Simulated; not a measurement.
AlBH4Se: results and run times by method

AlBH4Se has 7 atoms, and is taken here as neutral and with spin multiplicity 1. A run at the CCSD(T)/def2-TZVPP level (177 basis functions) finished in 53 s, on 2 threads of an Arm Neoverse V2. Every run below took under a minute.

Neighbour distances include: B–Se 1.97 Å, Al–B 1.95 Å, Se–H 1.48 to 1.52 Å, Al–H 1.59 Å. Single points, computed with an electronic-structure code. Settings: def2-TZVPP (177 functions). Each one ran with 2 threads of an Arm Neoverse V2.

Method     Energy (hartree)  Correlation energy (hartree)  HOMO–LUMO gap (eV)  Wall time  Notes
PBE-D4     −2670.59515       –                             –                   2.5 s
r²SCAN-D4  −2671.07224       –                             –                   4.7 s
B3LYP-D4   −2671.20434       –                             –                   3.3 s
PBE0-D4    −2670.69582       –                             2.91                3.4 s
ωB97M-V    −2670.94296       –                             –                   12 s
CCSD(T)    −2669.18185       −0.54108                      –                   53 s       15 frozen orbitals

At the same numerical settings on the same kind of machine, r²SCAN-D4 took about 1.9 times as long as PBE-D4, ωB97M-V about 4.8 times and CCSD(T) about 21 times.

The CCSD(T) run was launched with:
    dft run in.yaml --threads 2 --pin off --events-out ev --progress --plain --max-ram 4352MiB

Times are wall-clock times, each measured once on a host shared with other jobs, which makes it rough. The program was a development build of December 2026, and later builds may differ in speed. Unless noted, its times include a search for a lower state from other starts. Results belong to these settings; their convergence is not shown here.
